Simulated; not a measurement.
# Timings for Hf31TiO63: PBE, HSE06 and more

The system is a supercell of composition Hf31TiO63 with a charge of +2 per cell. A run at the HSE06 level (95 atoms, 1×1×1 k mesh) finished in 22 s, on one NVIDIA H100 GPU and 4 threads of an AMD EPYC 7R13 (Zen 3). Every run below took under a minute.

Cell: 95 atoms, edges of 10.589, 11.438 and 10.203 Å, angles of 90°, 90° and 62.4°, 11.53 Å³ per atom. Single points with forces, run with an electronic-structure code. Settings: no spin polarisation. Each run used one NVIDIA H100 GPU and 4 threads of an AMD EPYC 7R13 (Zen 3).
- PBE (plane waves to 420 eV with PAW (an earlier set); 1×1×1 shifted mesh): 3.6 s; gap 2.80 eV, largest force 0.038 eV/Å
- r²SCAN (plane waves to 500 eV with PAW (an earlier set); 1×1×1 mesh): 3.3 s; gap 3.04 eV, largest force 0.139 eV/Å
- HSE06 (plane waves to 420 eV with PAW (an earlier set); 1×1×1 mesh): 22 s; gap 4.31 eV, largest force 0.450 eV/Å

No ratio to PBE is drawn for r²SCAN or HSE06, since the runs differ in settings.

Each time is the wall time of a single run on a host shared with other jobs, which makes it rough. Other jobs may have used the GPU too. The program was a development build of December 2026, and later builds may differ in speed. Gaps lie between the cell's highest filled and lowest empty level on the k mesh. The results hold for the settings shown, and need not be converged.
